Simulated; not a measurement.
# What PBE and CCSD(T) cost for SbH2O

SbH2O (SMILES [O-][SbH2]) has 4 atoms, and is taken here with a charge of −1 and with spin multiplicity 1. A run at the CCSD(T)/def2-TZVPPD level (130 basis functions) finished in 81 s, on 2 threads of an Arm Neoverse V2. Every run below took under five minutes.

Neighbour distances: Sb–O 1.80 Å, Sb–H 1.70 to 1.79 Å. The geometry need not be a minimum. Single points with forces, run with an electronic-structure code. Settings: def2-TZVPPD (130 functions); core potential. Each one ran with 2 threads of an Arm Neoverse V2.
- PBE-D4: 1.2 s; energy −316.62984 hartree
- r²SCAN-D4: 2.3 s; energy −316.76609 hartree
- PBE0-D4: 1.5 s; energy −316.63157 hartree, HOMO–LUMO gap 4.69 eV
- ωB97M-V: 4.8 s; energy −316.63965 hartree
- CCSD(T) (5 frozen orbitals): 81 s; energy −315.92483 hartree, correlation energy −0.64417 hartree

On like hardware and at like settings, r²SCAN-D4 took about 1.9 times as long as PBE-D4, ωB97M-V about 4.0 times and CCSD(T) about 67 times.

The CCSD(T) run was launched with `dft run in.yaml --threads 2 --pin off --events-out ev --progress --plain --max-ram 3481MiB`.

Each time is the wall time of a single run on a shared host, where other jobs can slow it. The times of the program are those of a development build of December 2026. Unless noted, its times include a search for a lower state from other starts. The results hold for the settings shown, and need not be converged.
